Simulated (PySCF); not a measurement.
The cost of calculations on C8H10O3S

C8H10O3S (SMILES COS(=O)(=O)c1ccc(C)cc1) has 22 atoms, and is taken here as neutral and with spin multiplicity 1. An NMR calculation at the PBE0/6-31G* level (192 basis functions) needed 52 s in PySCF, on 1 thread of an Intel Xeon Platinum 8375C (Ice Lake). Every run below took under five minutes.

Neighbour distances include: S–O 1.42 to 1.62 Å, C–S 1.78 Å, C–O 1.41 Å, C–C 1.38 to 1.50 Å. NMR calculations, run with PySCF 2.14.0 (with in-house routines). Settings: 6-31G* (192 functions); density fitting. Each run used 1 thread of an Intel Xeon Platinum 8375C (Ice Lake).

Method  Mean C shielding (ppm)  Mean H shielding (ppm)  HOMO–LUMO gap (eV)  Wall time
PBE     90.8                    27.57                   4.71                76 s
PBE0    92.4                    27.57                   6.67                52 s

With matching settings and hardware, PBE0 took about 0.69 times as long as PBE. A ratio under one can come from fewer iterations or a quieter host.

Times are wall-clock times, each measured once on a host shared with other jobs, which makes it rough. Results belong to these settings; their convergence is not shown here.
